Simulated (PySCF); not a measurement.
# How long does B3LYP take for C5H4F2OS?

C5H4F2OS (SMILES Oc1sccc1C(F)F) has 13 atoms, and is taken here as neutral and with spin multiplicity 1. An NMR calculation at the B3LYP/pcSseg-1 level (180 basis functions) needed 21 s in PySCF, on 1 thread of an Arm Neoverse V2. Every run below took under a minute.

Neighbour distances include: C–S 1.73 Å, C–F 1.37 Å, C–O 1.34 Å, C–C 1.35 to 1.49 Å. NMR calculation, run with PySCF 2.14.0 (with in-house routines). Settings: pcSseg-1 (180 functions); density fitting; continuum solvent, chloroform. B3LYP took 21 s on 1 thread of an Arm Neoverse V2. Result: mean C shielding 48.3 ppm, mean H shielding 25.16 ppm, HOMO–LUMO gap 5.63 eV.

The geometry is the same as above. Single point, computed with PySCF 2.14.0 (with in-house routines). Settings: def2-SVP (150 functions); density fitting; continuum solvent, benzene. revPBE took 6.9 s on 1 thread of an Arm Neoverse V2. Result: energy −865.33433 hartree, HOMO–LUMO gap 4.15 eV, dipole 1.51 D.

Each time is the wall time of a single run on a host shared with other jobs, which makes it rough. The results hold for the settings shown, and need not be converged.
